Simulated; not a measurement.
# BSiH7O2: results and run times by method

BSiH7O2 has 11 atoms, and is taken here as neutral and with spin multiplicity 1. A geometry optimisation at the B3LYP/6-31G* level (78 basis functions) took 95 s, on 1 thread of an Arm Neoverse V2. Every run below took under five minutes.

Neighbour distances at the start include: B–Si 1.98 Å, B–O 1.37 Å, Si–H 1.49 Å, O–H 0.97 Å. No bond of normal length joins BSiH5O2 and H2, which come within 2.40 Å. Geometry optimisation, run with an electronic-structure code. Settings: 6-31G* (78 functions). B3LYP took 95 s on 1 thread of an Arm Neoverse V2. Result: energy −469.05489 hartree, dipole 3.57 D.

Neighbour distances at the start include: B–Si 1.98 Å, B–O 1.38 Å, Si–H 1.50 to 1.51 Å, O–H 0.98 Å. No bond of normal length joins BSiH5O2 and H2, which come within 2.40 Å. Geometry optimisation, computed with an electronic-structure code. Settings: 6-31G* (78 functions). PBE-D4 took 45 s on 1 thread of an Arm Neoverse V2. Result: energy −468.66104 hartree, dipole 3.70 D.

The B3LYP run was launched with `dft run input.yaml --threads 1 --pin off --max-ram 2048MiB --backend cpu --events-out ev --progress --plain --runs-dir out`.

Times are wall-clock times, each measured once on a host shared with other jobs, which makes it rough. The program was a development build of December 2026, and later builds may differ in speed. Unless noted, its times include a search for a lower state from other starts. Results belong to these settings; their convergence is not shown here.
